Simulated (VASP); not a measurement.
What PBEsol and HSE06 cost for B26N24

The system is a slab of composition B26N24. A run at the HSE06 level (50 atoms, 1×1×1 k mesh) needed 14 min in VASP, on one NVIDIA H100 GPU and 4 MPI ranks on an AMD EPYC 7R13 (Zen 3).

Cell: 50 atoms, edges of 12.518, 12.518 and 15.000 Å, angles of 90°, 90° and 120°. Single points with forces and stress, computed with VASP 6.6.1. Settings: plane waves to 520 eV with PAW (B, N); a 1×1×1 k mesh; no spin polarisation.

Method  Gap (eV)  Largest force (eV/Å)  Wall time  Hardware                                              Notes
PBEsol  1.32      0.027                 9.1 min    1 MPI rank, Intel Xeon Platinum 8375C (Ice Lake)
HSE06   2.79      0.333                 14 min     1 × NVIDIA H100 + 4 MPI ranks, AMD EPYC 7R13 (Zen 3)  PRECFOCK = Fast

No ratio is drawn from the two times, since the runs differ in hardware and settings. The gap is 1.47 eV wider with HSE06 than with PBEsol. The time of HSE06 includes a first step with PBE, which took 1.8 min. A busy host probably lengthened the run of HSE06.

Each step of the HSE06 run was launched with:
    mpirun -np 4 vasp_gam > vasp.out

Times are wall-clock times, each measured once on a shared host, where other jobs can slow it. Other jobs may have used the GPU too. Gaps lie between the cell's highest filled and lowest empty level on the k mesh. The results hold for the settings shown, and need not be converged.
